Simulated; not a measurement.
How long does r²SCAN take for KOsF6?

The system is a crystal of composition KOsF6. A relaxation of cell and atoms at the r²SCAN level (8 atoms, 4×4×4 k mesh) needed 1.7 min, on 2 threads of an Arm Neoverse V1, building on an earlier run. Every run below took under ten minutes.

Starting cell: 8 atoms, space group R-3, edges of 4.958 Å, angles of 97.2°, 14.84 Å³ per atom. Relaxation of cell and atoms, run with an electronic-structure code. Further output: DOS, Bader charges, populations and fields on a grid. Settings: plane waves to 500 eV with PAW; a 4×4×4 k mesh; no spin polarisation; started from an earlier run. r²SCAN took 1.7 min on 2 threads of an Arm Neoverse V1. Result: relaxed volume 14.54 Å³/atom, no gap.

Starting cell: 8 atoms, space group R-3, edges of 4.919 Å, angles of 97.6°, 14.45 Å³ per atom. Relaxation of cell and atoms, run with an electronic-structure code. Further output: populations. Settings: plane waves to 420 eV with PAW; a 6×6×6 k mesh; spin-polarised. PBE took 8.2 min on 1 thread of an Arm Neoverse V1. Result: relaxed volume 16.74 Å³/atom, gap 1.34 eV, net moment 3.00 μB.

The r²SCAN run was launched with:
    dft run input.yaml --threads 2 --pin off --max-ram 3584MiB --backend cpu --events-out ev --progress --plain --runs-dir out

Times are wall-clock times, each measured once on a shared host, where other jobs can slow it. The times of the program are those of a development build of December 2026. With spin, its times can include a search for a lower state. Gaps are read on the k mesh, which can miss the band edges. Results belong to these settings; their convergence is not shown here.
